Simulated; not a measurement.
# C12H26: results and run times by method

C12H26 has 38 atoms, and is taken here with a charge of −1 and with spin multiplicity 2. A run at the B3LYP-D4/def2-SVP level (298 basis functions) needed 61 s, on 4 threads of an Arm Neoverse V1, building on an earlier run.

Neighbour distances: C–C 1.53 to 1.54 Å, C–H 1.11 Å. Single points, computed with an electronic-structure code. Settings: def2-SVP (298 functions); unrestricted; no search from other starts. Hardware for each run: 4 threads of an Arm Neoverse V1.
- PBE-D4 (started from an earlier run): 17 s; energy −471.86990 hartree
- B3LYP-D4 (started from an earlier run): 61 s; energy −472.57697 hartree
- PBE0-D4: 83 s; energy −471.95844 hartree

No ratio to PBE-D4 is drawn for B3LYP-D4 or PBE0-D4, because of different settings or a start from an earlier run. The highest filled level lies above zero in at least one run, where the extra charge is then held only by the finite basis.

The B3LYP-D4 run was launched with `dft run in.yaml --threads 4 --pin off --events-out ev --progress --plain --max-ram 6963MiB`.

Times are wall-clock times, each measured once on a shared host, where other jobs can slow it. The program was a development build of December 2026, and later builds may differ in speed. Results belong to these settings; their convergence is not shown here.
